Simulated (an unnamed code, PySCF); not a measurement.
C4H4Cl3F: results and run times by method

C4H4Cl3F (SMILES FC1CC1C(Cl)(Cl)Cl) has 12 atoms, and is taken here as neutral and with spin multiplicity 1.

Neighbour distances: C–Cl 1.77 to 1.79 Å, C–F 1.36 Å, C–C 1.49 to 1.51 Å, C–H 1.08 Å. Single points, computed with the unnamed code. Each run used 4 threads of an Arm Neoverse V2.

Method     Basis                     Energy (hartree)  Wall time  Notes
r²SCAN-D4  def2-SVP (144 functions)  −1634.38806       2.2 s      no search from other starts
HF         STO-3G (56 functions)     −1613.67040       0.22 s

No ratio is drawn from the two times, since the runs differ in settings.

Neighbour distances: C–Cl 1.77 to 1.79 Å, C–F 1.36 Å, C–C 1.49 to 1.51 Å, C–H 1.08 Å. NMR calculation with field gradients, run with PySCF 2.14.0 (with in-house routines). Settings: aug-cc-pVDZ (232 functions); density fitting; HSE06. Result: mean C shielding 133.7 ppm, mean H shielding 29.10 ppm, HOMO–LUMO gap 6.87 eV.

The r²SCAN-D4/def2-SVP run was launched with:
    dft run input.yaml --threads 4 --pin off --max-ram 7830MiB --events-out events.jsonl --progress --plain --runs-dir runs

Each time is the wall time of a single run on a host shared with other jobs, which makes it rough. The unnamed code was a development build of December 2026, and later builds may differ in speed. Unless noted, its times include a search for a lower state from other starts. Results belong to these settings; their convergence is not shown here.
